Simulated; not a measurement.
# How long does HSE06 take for K33Cl32?

The system is a supercell of composition K33Cl32 with a charge of +1 per cell. A run at the HSE06 level (65 atoms, 1×1×1 shifted k mesh) took 23 s, on one NVIDIA GB200 GPU and 8 threads of an Arm Neoverse V2. Every run below took under a minute.

Cell: 65 atoms, edges of 12.487 Å, angles of 90°, 29.96 Å³ per atom. Single point with forces, populations and analysis of states, computed with an electronic-structure code. Settings: plane waves to 420 eV with PAW; a 1×1×1 shifted k mesh; no spin polarisation; symmetry off. HSE06 took 23 s on one NVIDIA GB200 GPU and 8 threads of an Arm Neoverse V2. Result: gap 6.93 eV, largest force 0.042 eV/Å.

Starting cell: 65 atoms, edges of 12.487 Å, angles of 90°, 29.96 Å³ per atom. Its atoms' positions may differ from those above. Relaxation of the atoms, run with an electronic-structure code. Further output: populations. Settings: plane waves to 420 eV with PAW; a 1×1×1 shifted k mesh; no spin polarisation; symmetry off. PBEsol took 4.2 s on one NVIDIA GB200 GPU and 8 threads of an Arm Neoverse V2. Result: gap 5.45 eV.

The HSE06 run was launched with `dft run in.yaml --threads 8 --pin off --max-ram 118750MiB --runs-dir r --events-out ev --progress --plain --backend cuda --devices 0, --max-vram 170GiB`.

Each time is the wall time of a single run on a shared host, where other jobs can slow it. Other jobs may have used the GPU too. The program was a development build of December 2026, and later builds may differ in speed. Gaps lie between the cell's highest filled and lowest empty level on the k mesh. Results belong to these settings; their convergence is not shown here.
